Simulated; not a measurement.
# The cost of calculations on CH3BrFOS

CH3BrFOS has 8 atoms, and is taken here with a charge of −1 and with spin multiplicity 1. A run at the PBE0-D4/def2-SVPD level (158 basis functions) took 6.7 s, on 1 thread of an Intel Xeon 6975P-C (Granite Rapids). Every run below took under ten seconds.

Neighbour distances include: C–S 1.80 Å, C–F 1.38 Å, C–O 1.37 Å, S–H 1.35 Å. No bond of normal length joins CH3FOS and Br, which come within 3.54 Å. Single point with forces, run with an electronic-structure code. Settings: def2-SVPD (158 functions). PBE0-D4 took 6.7 s on 1 thread of an Intel Xeon 6975P-C (Granite Rapids). Result: energy −3186.17916 hartree.

Another geometry was used too. Neighbour distances include: C–S 1.80 Å, C–F 1.36 Å, C–O 1.36 Å, S–H 1.34 Å. No bond of normal length joins CH3FOS and Br, which come within 2.85 Å. Single point with forces, computed with an electronic-structure code. Settings: def2-SVPD (158 functions). HF took 4.8 s on 1 thread of an Arm Neoverse V2. Result: energy −3183.34203 hartree.

The PBE0-D4 run was launched with `dft run input.yaml --threads 1 --pin off --max-ram 2560MiB --backend cpu --events-out ev --progress --plain --runs-dir out`.

Each time is the wall time of a single run on a host shared with other jobs, which makes it rough. The program was a development build of December 2026, and later builds may differ in speed. Unless noted, its times include a search for a lower state from other starts. Results belong to these settings; their convergence is not shown here.
